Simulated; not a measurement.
C2H5BBe at 2 levels of theory: results, times and hardware

C2H5BBe has 9 atoms, and is taken here as neutral and with spin multiplicity 1. A run at the r²SCAN-D4/def2-SVP level (76 basis functions) finished in 1.7 s, on 1 thread of an Arm Neoverse V2.

Neighbour distances include: C–C 1.35 Å, B–C 1.53 Å, Be–C 1.67 to 2.04 Å, C–H 1.08 to 1.11 Å. Single points, run with an electronic-structure code. Each one ran with 1 thread of an Arm Neoverse V2.

Method     Basis                    Energy (hartree)  Wall time  Notes
r²SCAN-D4  def2-SVP (76 functions)  −118.55601        1.7 s      no search from other starts
HF         STO-3G (25 functions)    −116.44522        0.12 s

No cost ratio is given, since the runs differ in settings.

The r²SCAN-D4/def2-SVP run was launched with:
    dft run input.yaml --threads 1 --pin off --max-ram 2610MiB --events-out events.jsonl --progress --plain --runs-dir runs

Times are wall-clock times, each measured once on a host shared with other jobs, which makes it rough. The program was a development build of December 2026, and later builds may differ in speed. Unless noted, its times include a search for a lower state from other starts. The results hold for the settings shown, and need not be converged.
